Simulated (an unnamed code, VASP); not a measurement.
# PtTl2Sb2 at 2 levels of theory: results, times and hardware

The system is a periodic cell of composition PtTl2Sb2. A relaxation of cell and atoms at the r²SCAN+rVV10 level (10 atoms, 4×4×4 k mesh) finished in 2.6 min in the unnamed code, on 4 threads of an Intel Xeon Platinum 8375C (Ice Lake).

Starting cell: 10 atoms, edges of 7.714, 7.714 and 6.544 Å, angles of 115.1°, 115.1° and 52.2°, 27.12 Å³ per atom. Relaxation of cell and atoms, computed with the unnamed code. Settings: plane waves to 500 eV with PAW; a 4×4×4 k mesh; no spin polarisation. r²SCAN+rVV10 took 2.6 min on 4 threads of an Intel Xeon Platinum 8375C (Ice Lake). Result: relaxed volume 27.71 Å³/atom, no gap.

The cell is the same as at the start above. Single point with forces and stress, computed with VASP 6.6.1. Settings: plane waves to 500 eV with PAW (Pt, Sb, Tl_d); a 4×4×4 k mesh; no spin polarisation; PBEsol. Result: no gap, pressure 0.0 GPa, largest force 0.014 eV/Å.

The r²SCAN+rVV10 run was launched with `dft run input.yaml --threads 4 --pin off --max-ram 4608MiB --backend cpu --events-out ev --progress --plain --runs-dir out`.

Each time is the wall time of a single run on a host shared with other jobs, which makes it rough. The times of the unnamed code are those of a development build of December 2026. Results belong to these settings; their convergence is not shown here.
